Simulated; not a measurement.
The cost of calculations on CHGeLiZn

CHGeLiZn (SMILES [ZnH][C]1=[Ge+][Li-]1) has 5 atoms, and is taken here as neutral and with spin multiplicity 3, which need not be its ground state. A run at the PBE0/def2-TZVPD level (168 basis functions) finished in 3.1 min, on 1 thread of an Intel Xeon at 2.5 GHz (Skylake/Cascade Lake). Every run below took under five minutes.

Neighbour distances include: Ge–C 1.76 Å, Zn–C 1.89 Å, Li–Ge 2.99 Å, Li–C 1.93 Å. Single point, computed with an electronic-structure code. Settings: def2-TZVPD (168 functions); unrestricted. PBE0 took 3.1 min on 1 thread of an Intel Xeon at 2.5 GHz (Skylake/Cascade Lake). Result: energy −3901.91826 hartree.

Another geometry was used too. Neighbour distances include: Ge–C 1.77 Å, Zn–C 1.92 Å, Li–Ge 2.82 Å, Li–C 1.88 Å. Single point, run with an electronic-structure code. Settings: def2-SVP (91 functions); unrestricted; no search from other starts. r²SCAN-D4 took 19 s on 1 thread of an Intel Xeon at 2.5 GHz (Skylake/Cascade Lake). Result: energy −3901.88696 hartree.

The PBE0/def2-TZVPD run was launched with:
    dft run input.yaml --threads 1 --pin off --max-ram 2610MiB --events-out events.jsonl --progress --plain --runs-dir runs

Each time is the wall time of a single run on a host shared with other jobs, which makes it rough. The times of the program are those of a development build of December 2026. Unless noted, its times include a search for a lower state from other starts. The results hold for the settings shown, and need not be converged.
